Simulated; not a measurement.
# Timings for Ge2F3: PBE, PBE0 and more

Ge2F3 has 5 atoms, and is taken here with a charge of −1 and with spin multiplicity 1. A run at the PBE0-D4/def2-TZVPD level (228 basis functions) needed 4.7 s, on 4 threads of an Arm Neoverse V1. Every run below took under ten seconds.

Neighbour distances: Ge–Ge 2.71 Å, Ge–F 1.76 to 1.99 Å. Single points, computed with an electronic-structure code. Settings: def2-TZVPD (228 functions); no search from other starts. Hardware for each run: 4 threads of an Arm Neoverse V1.
- PBE-D4 (started from an earlier run): 2.6 s; energy −4452.95854 hartree, HOMO–LUMO gap 1.84 eV
- r²SCAN-D4 (started from an earlier run): 6.0 s; energy −4453.71323 hartree, HOMO–LUMO gap 2.25 eV
- PBE0-D4: 4.7 s; energy −4453.04314 hartree, HOMO–LUMO gap 3.35 eV

No ratio to PBE-D4 is drawn for r²SCAN-D4 or PBE0-D4, because of different settings or a start from an earlier run. The highest filled level lies above zero in at least one run, where the extra charge is then held only by the finite basis.

The PBE0-D4 run was launched with `dft run in.yaml --threads 4 --pin off --events-out ev --progress --plain --max-ram 4787MiB`.

Each time is the wall time of a single run on a host shared with other jobs, which makes it rough. The program was a development build of December 2026, and later builds may differ in speed. The results hold for the settings shown, and need not be converged.
